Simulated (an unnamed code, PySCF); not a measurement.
# C4H5 at 8 levels of theory: results, times and hardware

C4H5 (SMILES [CH]1C=CC1) has 9 atoms, and is taken here as neutral and with spin multiplicity 2.

Neighbour distances: C–C 1.40 to 1.52 Å, C–H 1.09 to 1.10 Å. Single points, run with PySCF 2.14.0 (with in-house routines). Settings: def2-TZVP (154 functions); unrestricted; density fitting. Each run used 1 thread of an Arm Neoverse V1.

| Method | Energy (hartree) | Dipole (D) | Wall time |
| --- | --- | --- | --- |
| LDA | −153.91853 | 0.15 | 8.4 s |
| BP86-D3(BJ) | −155.38153 | 0.12 | 12 s |
| r²SCAN-D3(BJ) | −155.28244 | 0.13 | 24 s |
| B97-2 | −155.32029 | 0.07 | 7.2 s |
| PBE0-D3(BJ) | −155.18992 | 0.08 | 6.7 s |
| ωB97X-D3(BJ) | −155.45249 | 0.05 | 8.5 s |

With matching settings and hardware, PBE0-D3(BJ) took about 0.80 times as long as LDA. A ratio under one can come from fewer iterations or a quieter host. No ratio to LDA is drawn for r²SCAN-D3(BJ), since the runs differ in settings.

Another geometry was used too. Neighbour distances: C–C 1.40 to 1.53 Å, C–H 1.08 to 1.10 Å. Single points, run with the unnamed code. Settings: unrestricted. Each one ran with 1 thread of an Intel Xeon at 2.5 GHz (Skylake/Cascade Lake).

| Method | Basis | Energy (hartree) | Correlation energy (hartree) | Notes |
| --- | --- | --- | --- | --- |
| MP2 | def2-TZVPP (194 functions) | −154.95022 | −0.60429 | 4 frozen orbitals |
| CCSD(T) | def2-SVP (81 functions) | −154.74223 | −0.56482 | 4 frozen orbitals |

⟨S²⟩ of the unrestricted determinant reaches 0.98, against 0.75 for a pure spin state.

The CCSD(T)/def2-SVP run was launched with `dft run input.yaml --threads 1 --pin off --max-ram 2610MiB --events-out events.jsonl --progress --plain --runs-dir runs`.

Each time is the wall time of a single run on a host shared with other jobs, which makes it rough. The results hold for the settings shown, and need not be converged.
